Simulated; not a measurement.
The cost of calculations on MgPtBr4

The system is a crystal of composition MgPtBr4. A relaxation of cell and atoms at the r²SCAN+rVV10 level (6 atoms, 4×4×6 k mesh) needed 3.1 min, on 2 threads of an Intel Xeon at 2.5 GHz (Skylake/Cascade Lake). Every run below took under five minutes.

Starting cell: 6 atoms, space group Cmmm, edges of 6.129, 6.129 and 4.053 Å, angles of 90°, 90° and 89.8°, 25.38 Å³ per atom. Relaxation of cell and atoms, run with an electronic-structure code. Further output: fields on a grid. Settings: plane waves to 500 eV with PAW; a 4×4×6 k mesh; no spin polarisation. r²SCAN+rVV10 took 3.1 min on 2 threads of an Intel Xeon at 2.5 GHz (Skylake/Cascade Lake). Result: relaxed volume 25.59 Å³/atom, no gap.

Starting cell: 6 atoms, space group Cmmm, edges of 6.388, 6.388 and 4.280 Å, angles of 90°, 90° and 91.4°, 29.10 Å³ per atom. Relaxation of cell and atoms, run with an electronic-structure code. Settings: plane waves to 420 eV with PAW; a 4×4×6 k mesh; no spin polarisation. PBEsol took 97 s on 2 threads of an Intel Xeon at 2.5 GHz (Skylake/Cascade Lake). Result: relaxed volume 25.38 Å³/atom, no gap.

The r²SCAN+rVV10 run was launched with:
    dft run input.yaml --threads 2 --pin off --max-ram 2211MiB --backend cpu --events-out ev --progress --plain --runs-dir out

Times are wall-clock times, each measured once on a host shared with other jobs, which makes it rough. The program was a development build of December 2026, and later builds may differ in speed. The results hold for the settings shown, and need not be converged.
